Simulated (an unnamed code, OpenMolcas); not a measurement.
Timings for SnSiH6: PBE, CCSD(T) and more

SnSiH6 has 8 atoms, and is taken here with a charge of −1 and with spin multiplicity 2. A run at the CCSD(T)/def2-SVPD level (104 basis functions) took 2.6 min in the unnamed code, on 1 thread of an Intel Xeon Platinum 8259CL (Cascade Lake).

Neighbour distances: Sn–Si 2.56 Å, Sn–H 1.71 Å, Si–H 1.49 Å. Single points, computed with the unnamed code. Settings: def2-SVPD (104 functions); unrestricted; core potential. Each one ran with 1 thread of an Intel Xeon Platinum 8259CL (Cascade Lake).

Method   Energy (hartree)  Correlation energy (hartree)  Wall time  Notes
PBE      −507.06775        –                             23 s
revPBE   −507.22190        –                             22 s
r²SCAN   −507.28425        –                             55 s
HF       −505.58681        –                             29 s
B3LYP    −507.33877        –                             38 s
PBE0     −507.11156        –                             45 s
ωB97M-V  −507.12801        –                             3.9 min
B2PLYP   −506.81418        –                             42 s       9 frozen orbitals
MP2      −505.84435        −0.25753                      25 s       9 frozen orbitals
CCSD(T)  −505.90622        −0.31941                      2.6 min    9 frozen orbitals

No ratio to PBE is drawn for the higher levels, because of different settings or searches for a lower state. The highest filled level lies above zero in at least one run, where the extra charge is then held only by the finite basis. MP2 gives 81 % of the correlation energy of CCSD(T).

The geometry is the same as above. Single points, run with OpenMolcas 26.06. Settings: def2-SVPD (104 functions); unrestricted; core potential. Hardware for each run: 1 thread of an AMD EPYC 7R43 (Zen 3).

Method  Energy (hartree)
PBE     −507.06775
r²SCAN  −507.28420
HF      −505.58681
PBE0    −507.11156

The highest filled level lies above zero in at least one run, where the extra charge is then held only by the finite basis.

The CCSD(T) run was launched with:
    dft run run.yaml --threads 1 --pin off --max-ram 3480MiB --events-out events.jsonl --progress --plain --runs-dir runs

Times are wall-clock times, each measured once on a host shared with other jobs, which makes it rough. The times of the unnamed code are those of a development build of December 2026. Unless noted, its times include a search for a lower state from other starts. Results belong to these settings; their convergence is not shown here.
